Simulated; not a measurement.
# What PBE and CCSD(T) cost for CH4BrSi

CH4BrSi has 7 atoms, and is taken here with a charge of +1 and with spin multiplicity 1. A run at the CCSD(T)/def2-TZVPP level (177 basis functions) took 60 s, on 2 threads of an Arm Neoverse V2. Every run below took under five minutes.

Neighbour distances: Si–Br 2.54 Å, C–Br 1.81 Å, Br–H 1.55 Å, Si–H 1.47 Å. Single points, run with an electronic-structure code. Settings: def2-TZVPP (177 functions). Hardware for each run: 2 threads of an Arm Neoverse V2.

| Method | Energy (hartree) | Correlation energy (hartree) | HOMO–LUMO gap (eV) | Wall time | Notes |
| --- | --- | --- | --- | --- | --- |
| PBE-D4 | −2902.99481 | – | – | 2.8 s |  |
| r²SCAN-D4 | −2903.50638 | – | – | 5.5 s |  |
| B3LYP-D4 | −2903.63548 | – | – | 3.0 s |  |
| PBE0-D4 | −2903.10107 | – | 3.10 | 2.7 s |  |
| ωB97M-V | −2903.37347 | – | – | 11 s |  |
| CCSD(T) | −2901.58982 | −0.61930 | – | 60 s | 15 frozen orbitals |

On like hardware and at like settings, r²SCAN-D4 took about 2.0 times as long as PBE-D4, ωB97M-V about 3.8 times and CCSD(T) about 22 times.

The CCSD(T) run was launched with `dft run in.yaml --threads 2 --pin off --events-out ev --progress --plain --max-ram 4352MiB`.

Each time is the wall time of a single run on a host shared with other jobs, which makes it rough. The times of the program are those of a development build of December 2026. Unless noted, its times include a search for a lower state from other starts. Results belong to these settings; their convergence is not shown here.
